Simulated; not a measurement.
# In3PN2 at 3 levels of theory: results, times and hardware

The system is a crystal of composition In3PN2. A run at the HSE06 level (6 atoms, 6×6×6 k mesh) took 6.7 min, on 4 threads of an Arm Neoverse V1.

Cell: 6 atoms, space group I-4m2, edges of 8.257 Å, angles of 153.6°, 153.6° and 37.7°, 18.55 Å³ per atom. Single points with forces and stress, run with an electronic-structure code. Settings: no spin polarisation. Hardware for each run: 4 threads of an Arm Neoverse V1.
- PBE (plane waves to 420 eV with PAW; 10×10×10 mesh; also bands on a path): 16 s; no gap, pressure 2.9 GPa, largest force 0.049 eV/Å
- r²SCAN (plane waves to 500 eV with PAW; 6×6×6 mesh): 8.8 s; no gap, pressure 0.0 GPa, largest force 0.010 eV/Å
- HSE06 (plane waves to 420 eV with PAW; 6×6×6 mesh; also bands on a path and fields on a grid): 6.7 min; no gap, pressure −0.8 GPa, largest force 0.004 eV/Å

No ratio to PBE is drawn for r²SCAN or HSE06, since the runs differ in settings.

Starting cell: 6 atoms, space group I-4m2, edges of 8.376 Å, angles of 153.8°, 153.8° and 37.4°, 19.11 Å³ per atom. Relaxation of cell and atoms, run with an electronic-structure code. Settings: plane waves to 500 eV with PAW; an 8×8×8 k mesh; no spin polarisation. r²SCAN took 59 s on 4 threads of an Arm Neoverse V1. Result: relaxed volume 18.55 Å³/atom, no gap.

The HSE06 run was launched with `dft run input.yaml --threads 4 --pin off --max-ram 6451MiB --backend cpu --events-out ev --progress --plain --runs-dir out`.

Times are wall-clock times, each measured once on a shared host, where other jobs can slow it. The times of the program are those of a development build of December 2026. The results hold for the settings shown, and need not be converged.
